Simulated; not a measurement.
# W17GaSe36 at 3 levels of theory: results, times and hardware

The system is a supercell of composition W17GaSe36. A run at the HSE06 level (54 atoms, 1×1×1 shifted k mesh) needed 3.3 min, on one NVIDIA H100 GPU and 2 threads of an AMD EPYC 7R13 (Zen 3), building on an earlier run. Every run below took under five minutes.

Cell: 54 atoms, edges of 9.750, 9.750 and 12.826 Å, angles of 90°, 90° and 120°, 19.55 Å³ per atom. Single points with forces, run with an electronic-structure code. Settings: a 1×1×1 shifted k mesh; spin-polarised; total moment held. Hardware for each run: one NVIDIA H100 GPU and 2 threads of an AMD EPYC 7R13 (Zen 3).

| Method | Basis | Gap (eV) | Largest force (eV/Å) | Net moment (μB) | Wall time | Notes |
| --- | --- | --- | --- | --- | --- | --- |
| PBE | PAW (an earlier set), 550 eV | 0.20 | 0.015 | 1.00 | 6.4 s |  |
| r²SCAN | PAW (an earlier set), 500 eV | 0.38 | 0.443 | 1.00 | 14 s |  |
| HSE06 | PAW (an earlier set), 420 eV | – | 0.638 | – | 3.3 min | started from an earlier run; also populations, field gradients and analysis of states |

No ratio to PBE is drawn for r²SCAN or HSE06, since the runs differ in settings. At one k point in this cell, the results of HSE06 may be off.

Times are wall-clock times, each measured once on a host shared with other jobs, which makes it rough. Other jobs may have used the GPU too. The times of the program are those of a development build of December 2026. With spin, its times can include a search for a lower state. Gaps lie between the cell's highest filled and lowest empty level on the k mesh. The 1×1×1 mesh is coarse, and a denser one would cost more. Results belong to these settings; their convergence is not shown here.
